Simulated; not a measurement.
# The cost of calculations on C3H12ClN3Sn

C3H12ClN3Sn (SMILES C[NH][Sn]([Cl])([NH]C)[NH]C) has 20 atoms, and is taken here as neutral and with spin multiplicity 1. A run at the CCSD(T)/def2-TZVPP level (446 basis functions) finished in 34 s, on one NVIDIA H100 GPU and 4 threads of an AMD EPYC 7R13 (Zen 3). Every run below took under a minute.

Neighbour distances include: Sn–Cl 2.34 Å, Sn–N 1.99 to 2.01 Å, C–N 1.45 Å, N–H 1.01 Å. Single points, computed with an electronic-structure code. Settings: core potential. Each one ran with one NVIDIA H100 GPU and 4 threads of an AMD EPYC 7R13 (Zen 3).

| Method | Basis | Energy (hartree) | Correlation energy (hartree) | HOMO–LUMO gap (eV) | Dipole (D) | Wall time | Notes |
| --- | --- | --- | --- | --- | --- | --- | --- |
| BLYP-D4 | def2-TZVPP (446 functions) | −960.32224 | – | 3.51 | – | 4.7 s |  |
| revPBE-D4 | def2-TZVPP (446 functions) | −960.39085 | – | 3.63 | – | 3.7 s |  |
| B97M-V | def2-TZVPP (446 functions) | −960.32985 | – | 4.17 | – | 5.0 s |  |
| r²SCAN-D4 | def2-TZVPP (446 functions) | −960.36158 | – | 4.10 | 2.56 | 4.5 s | also forces |
| BHLYP-D4 | def2-TZVPP (446 functions) | −960.24780 | – | 8.15 | – | 5.5 s |  |
| HSE06-D4 | def2-TZVPP (446 functions) | −959.97791 | – | 5.12 | – | 3.1 s |  |
| PBE0-D4 | def2-TZVPP (446 functions) | −960.00420 | – | 5.90 | – | 5.5 s |  |
| PBE-QIDH | def2-TZVPP (446 functions) | −959.67651 | – | – | – | 7.5 s | 15 frozen orbitals |
| MP2 | def2-QZVPP (854 functions) | −958.98423 | −1.99573 | – | – | 8.0 s | 15 frozen orbitals |
| RPA@PBE | def2-TZVPP (446 functions) | −959.52875 | −2.66882 | – | – | 9.0 s | 15 frozen orbitals |
| CCSD(T) | def2-TZVPP (446 functions) | −958.76944 | −1.81043 | – | – | 34 s | 15 frozen orbitals |

No ratio to BLYP-D4/def2-TZVPP is drawn for the higher levels, because of different settings or a GPU on a shared host.

The CCSD(T)/def2-TZVPP run was launched with `dft run in.yaml --threads 4 --pin off --events-out ev --progress --plain --max-ram 66560MiB --backend cuda --devices 0, --max-vram 37GiB`.

Times are wall-clock times, each measured once on a shared host, where other jobs can slow it. Other jobs may have used the GPU too. The times of the program are those of a development build of December 2026. Unless noted, its times include a search for a lower state from other starts. Results belong to these settings; their convergence is not shown here.
